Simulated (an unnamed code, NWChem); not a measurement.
C10H14: results and run times by method

C10H14 (SMILES CCCCc1ccccc1) has 24 atoms, and is taken here as neutral and with spin multiplicity 1. A run at the MP2/cc-pVTZ level (486 basis functions) finished in 27 s in the unnamed code, on 4 threads of an Intel Xeon Platinum 8488C (Sapphire Rapids).

Neighbour distances: C–C 1.39 to 1.54 Å, C–H 1.08 to 1.10 Å. Single points, run with the unnamed code. Each one ran with 4 threads of an Intel Xeon Platinum 8488C (Sapphire Rapids).

Method     Basis                    Energy (hartree)  Dipole (D)  Wall time  Notes
PBE-D4     def2-TZVPP               −389.12941        0.53        9.4 s      also forces
r²SCAN-D4  def2-TZVPP               −389.41114        0.54        13 s       also forces
B3LYP-D4   def2-TZVPP               −389.69366        0.50        16 s       also forces
PBE0-D4    def2-TZVPP               −389.18456        0.51        16 s       also forces
ωB97M-V    def2-TZVPP               −389.45276        0.48        32 s       also forces
B2PLYP     def2-TZVPP               −389.28047        –           29 s
MP2        cc-pVTZ (486 functions)  −388.62292        –           27 s

With matching settings and hardware, r²SCAN-D4/def2-TZVPP took about 1.4 times as long as PBE-D4/def2-TZVPP, and ωB97M-V/def2-TZVPP about 3.4 times. No ratio to PBE-D4/def2-TZVPP is drawn for B2PLYP/def2-TZVPP or MP2/cc-pVTZ, since the runs differ in settings.

Another geometry was used too. Neighbour distances: C–C 1.39 to 1.53 Å, C–H 1.08 to 1.10 Å. Single points with forces, run with NWChem 7.3.0.

Method  Basis                     Energy (hartree)  Correlation energy (hartree)  HOMO–LUMO gap (eV)  Dipole (D)  Hardware                                               Notes
PBE     pcseg-1                   −388.89286        –                             –                   –           1 thread, Intel Xeon Platinum 8488C (Sapphire Rapids)
HF      def2-SVP (210 functions)  −386.56447        –                             12.54               0.42        1 thread, Intel Xeon 6975P-C (Granite Rapids)
PBE0    def2-SVP (210 functions)  −388.75365        –                             6.93                0.48        1 thread, Intel Xeon 6975P-C (Granite Rapids)
MP2     6-31G (118 functions)     −387.58093        −0.88265                      –                   –           1 thread, Intel Xeon Platinum 8488C (Sapphire Rapids)  10 frozen orbitals

No ratio to PBE/pcseg-1 is drawn for PBE0/def2-SVP or MP2/6-31G, since the runs differ in hardware or settings.

The MP2/cc-pVTZ run was launched with:
    dft run input.yaml --threads 4 --pin off --max-ram 11264MiB --backend cpu --events-out ev --progress --plain --runs-dir out

Each time is the wall time of a single run on a host shared with other jobs, which makes it rough. The times of the unnamed code are those of a development build of December 2026. Unless noted, its times include a search for a lower state from other starts. Results belong to these settings; their convergence is not shown here.
